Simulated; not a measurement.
The cost of calculations on C5H9FGe

C5H9FGe (SMILES [F][GeH2][C]1=CCCC1) has 16 atoms, and is taken here as neutral and with spin multiplicity 1. A run at the CCSD(T)/def2-SVP level (161 basis functions) took 74 s, on 4 threads of an Arm Neoverse V1.

Neighbour distances include: Ge–F 1.75 Å, Ge–C 1.92 Å, C–C 1.35 to 1.54 Å, Ge–H 1.53 to 1.54 Å. Single points, computed with an electronic-structure code. Each run used 4 threads of an Arm Neoverse V1.

Method   Basis                       Energy (hartree)  Correlation energy (hartree)  Wall time  Notes
MP2      def2-TZVPP (360 functions)  −2370.85544       −1.33316                      14 s       15 frozen orbitals
CCSD(T)  def2-SVP (161 functions)    −2370.10542       −1.18701                      74 s       15 frozen orbitals

No ratio is drawn from the two times, since the runs differ in settings.

Another geometry was used too. Neighbour distances include: Ge–F 1.75 Å, Ge–C 1.94 Å, C–C 1.33 to 1.54 Å, Ge–H 1.51 Å. Single point, computed with an electronic-structure code. Settings: def2-SVP (161 functions); no search from other starts. r²SCAN-D4 took 2.7 s on 4 threads of an Arm Neoverse V1. Result: energy −2372.15598 hartree.

The CCSD(T)/def2-SVP run was launched with:
    dft run input.yaml --threads 4 --pin off --max-ram 7830MiB --events-out events.jsonl --progress --plain --runs-dir runs

Times are wall-clock times, each measured once on a host shared with other jobs, which makes it rough. The program was a development build of December 2026, and later builds may differ in speed. Unless noted, its times include a search for a lower state from other starts. The results hold for the settings shown, and need not be converged.
